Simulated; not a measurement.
Timings for Al12: PBE, PBE0 and more

Al12 has 12 atoms, and is taken here with a charge of +1 and with spin multiplicity 2. A run at the PBE0-D4/def2-SVP level (216 basis functions) finished in 54 s, on 4 threads of an Intel Xeon at 2.5 GHz. Every run below took under five minutes.

Neighbour distances: Al–Al 2.49 to 2.91 Å. Single points, run with an electronic-structure code. Settings: def2-SVP (216 functions); unrestricted; no search from other starts. Each one ran with 4 threads of an Intel Xeon at 2.5 GHz.

Method     Energy (hartree)  Wall time  Notes
PBE-D4     −2906.60088       22 s       started from an earlier run
r²SCAN-D4  −2907.85950       3.2 min    started from an earlier run
PBE0-D4    −2906.83489       54 s

No ratio to PBE-D4 is drawn for r²SCAN-D4 or PBE0-D4, because of different settings or a start from an earlier run.

The PBE0-D4 run was launched with:
    dft run in.yaml --threads 4 --pin off --events-out ev --progress --plain --max-ram 6963MiB

Each time is the wall time of a single run on a shared host, where other jobs can slow it. The times of the program are those of a development build of December 2026. The results hold for the settings shown, and need not be converged.
